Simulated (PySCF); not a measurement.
# Timings for C7H5CeN2: ωB97X and CAM-B3LYP

C7H5CeN2 has 15 atoms, and is taken here as neutral and with spin multiplicity 1. A run at the CAM-B3LYP level (184 basis functions) took 19 s in PySCF, on 4 threads of an Arm Neoverse V1, building on an earlier run. Every run below took under a minute.

Neighbour distances: Ce–C 2.49 to 2.74 Å, C–N 1.17 Å, C–C 1.41 to 1.42 Å, C–H 1.09 Å. Single points with forces, computed with PySCF 2.14.0. Settings: Ce lcecp-1-SVP with ECP47, C def2-SVP, H def2-SVP, N def2-SVP (184 functions); density fitting; one f electron in the core, outside the multiplicity; started from an earlier run. Each run used 4 threads of an Arm Neoverse V1.

| Method | Energy (hartree) | HOMO–LUMO gap (eV) | Dipole (D) | Wall time |
| --- | --- | --- | --- | --- |
| CAM-B3LYP | −410.99648 | 7.08 | 7.02 | 19 s |
| ωB97X | −411.13738 | 9.16 | 7.06 | 18 s |

No cost ratio is given, because of a start from an earlier run.

The CAM-B3LYP run was launched with `OMP_NUM_THREADS=4 python run.py`.

Each time is the wall time of a single run on a host shared with other jobs, which makes it rough. The results hold for the settings shown, and need not be converged.
